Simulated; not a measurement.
# CH2BIZn at 2 levels of theory: results, times and hardware

CH2BIZn has 6 atoms, and is taken here as neutral and with spin multiplicity 1. A run at the r²SCAN-D4/def2-SVP level (95 basis functions) needed 3.6 s, on 1 thread of an Arm Neoverse V1. Every run below took under a minute.

Neighbour distances: B–I 2.07 Å, B–C 1.37 Å, Zn–H 1.91 Å, C–H 1.07 to 1.16 Å. Single points, computed with an electronic-structure code. Each run used 1 thread of an Arm Neoverse V1.
- r²SCAN-D4 (def2-SVP, 95 functions; no search from other starts; core potential): 3.6 s; energy −2140.92654 hartree
- HF (STO-3G, 57 functions): 12 s; energy −8670.70618 hartree

No ratio is drawn from the two times, since the runs differ in settings.

The r²SCAN-D4/def2-SVP run was launched with `dft run input.yaml --threads 1 --pin off --max-ram 2610MiB --events-out events.jsonl --progress --plain --runs-dir runs`.

Times are wall-clock times, each measured once on a host shared with other jobs, which makes it rough. The times of the program are those of a development build of December 2026. Unless noted, its times include a search for a lower state from other starts. Results belong to these settings; their convergence is not shown here.
